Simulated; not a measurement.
# What HF and r²SCAN cost for C2H4BF

C2H4BF (SMILES [CH2+][CH]BF) has 8 atoms, and is taken here with a charge of +1 and with spin multiplicity 2. A run at the r²SCAN-D4/def2-SVP level (76 basis functions) took 6.6 s, on 1 thread of an AMD EPYC (Zen 3).

Neighbour distances include: B–F 1.27 Å, C–C 1.31 Å, B–C 1.59 Å, C–H 1.09 to 1.10 Å. Single points, computed with an electronic-structure code. Settings: unrestricted. Each one ran with 1 thread of an AMD EPYC (Zen 3).

| Method | Basis | Energy (hartree) | Wall time | Notes |
| --- | --- | --- | --- | --- |
| r²SCAN-D4 | def2-SVP (76 functions) | −202.69104 | 6.6 s | no search from other starts |
| HF | STO-3G (24 functions) | −199.27027 | 0.47 s |  |

No ratio is drawn from the two times, since the runs differ in settings.

The r²SCAN-D4/def2-SVP run was launched with `dft run input.yaml --threads 1 --pin off --max-ram 2610MiB --events-out events.jsonl --progress --plain --runs-dir runs`.

Times are wall-clock times, each measured once on a shared host, where other jobs can slow it. The times of the program are those of a development build of December 2026. Unless noted, its times include a search for a lower state from other starts. Results belong to these settings; their convergence is not shown here.
